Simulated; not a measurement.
# CH6BO: results and run times by method

CH6BO (SMILES B[OH+]C) has 9 atoms, and is taken here with a charge of +1 and with spin multiplicity 1. A run at the CCSD(T)/def2-TZVPP level (177 basis functions) took 22 s, on 2 threads of an Arm Neoverse V2. Every run below took under a minute.

Neighbour distances include: C–O 1.49 Å, B–O 1.42 Å, O–H 0.97 Å, C–H 1.09 Å. Single points, run with an electronic-structure code. Settings: def2-TZVPP (177 functions). Each one ran with 2 threads of an Arm Neoverse V2.
- PBE-D4: 1.2 s; energy −141.36416 hartree
- r²SCAN-D4: 2.3 s; energy −141.46803 hartree
- B3LYP-D4: 1.6 s; energy −141.57221 hartree
- PBE0-D4: 1.6 s; energy −141.38382 hartree, HOMO–LUMO gap 9.21 eV
- ωB97M-V: 5.0 s; energy −141.48253 hartree
- CCSD(T) (3 frozen orbitals): 22 s; energy −141.26815 hartree, correlation energy −0.55727 hartree

At the same numerical settings on the same kind of machine, r²SCAN-D4 took about 1.8 times as long as PBE-D4, ωB97M-V about 4.0 times and CCSD(T) about 18 times.

The CCSD(T) run was launched with `dft run in.yaml --threads 2 --pin off --events-out ev --progress --plain --max-ram 4352MiB`.

Times are wall-clock times, each measured once on a shared host, where other jobs can slow it. The program was a development build of December 2026, and later builds may differ in speed. Unless noted, its times include a search for a lower state from other starts. The results hold for the settings shown, and need not be converged.
